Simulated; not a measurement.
What HF and r²SCAN cost for B2N2H8

B2N2H8 (SMILES [BH3-][NH2+][BH-]=[NH2+]) has 12 atoms, and is taken here as neutral and with spin multiplicity 1. A run at the r²SCAN-D4/def2-SVP level (96 basis functions) needed 1.4 s, on 2 threads of an Arm Neoverse V2.

Neighbour distances: B–N 1.38 to 1.70 Å, N–H 1.00 to 1.01 Å, B–H 1.17 to 1.19 Å. Single points, run with an electronic-structure code. Hardware for each run: 2 threads of an Arm Neoverse V2.

Method     Basis                    Energy (hartree)  HOMO–LUMO gap (eV)  Wall time  Notes
r²SCAN-D4  def2-SVP (96 functions)  −163.85718        6.44                1.4 s      no search from other starts
HF         STO-3G (28 functions)    −160.96094        –                   0.60 s

No cost ratio is given, since the runs differ in settings.

The r²SCAN-D4/def2-SVP run was launched with:
    dft run input.yaml --threads 2 --pin off --max-ram 5220MiB --events-out events.jsonl --progress --plain --runs-dir runs

Times are wall-clock times, each measured once on a host shared with other jobs, which makes it rough. The program was a development build of December 2026, and later builds may differ in speed. Unless noted, its times include a search for a lower state from other starts. Results belong to these settings; their convergence is not shown here.
